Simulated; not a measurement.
# How long does CCSD(T) take for C2H4OSi?

C2H4OSi has 8 atoms, and is taken here as neutral and with spin multiplicity 1. A run at the CCSD(T)/def2-TZVPP level (191 basis functions) took 95 s, on 2 threads of an Arm Neoverse N1. Every run below took under five minutes.

Neighbour distances: Si–C 1.71 to 1.81 Å, C–O 1.33 Å, O–H 0.96 Å, C–H 1.08 to 1.10 Å. Single points, computed with an electronic-structure code. Settings: def2-TZVPP (191 functions). Each run used 2 threads of an Arm Neoverse N1.
- PBE-D4: 3.2 s; energy −442.95437 hartree
- r²SCAN-D4: 7.0 s; energy −443.16302 hartree
- B3LYP-D4: 4.3 s; energy −443.30596 hartree
- PBE0-D4: 4.4 s; energy −442.97462 hartree, HOMO–LUMO gap 3.68 eV
- ωB97M-V: 14 s; energy −443.18589 hartree
- CCSD(T) (8 frozen orbitals): 95 s; energy −442.52279 hartree, correlation energy −0.75059 hartree

At the same numerical settings on the same kind of machine, r²SCAN-D4 took about 2.2 times as long as PBE-D4, ωB97M-V about 4.4 times and CCSD(T) about 29 times.

The CCSD(T) run was launched with `dft run in.yaml --threads 2 --pin off --events-out ev --progress --plain --max-ram 4352MiB`.

Each time is the wall time of a single run on a host shared with other jobs, which makes it rough. The program was a development build of December 2026, and later builds may differ in speed. Unless noted, its times include a search for a lower state from other starts. Results belong to these settings; their convergence is not shown here.
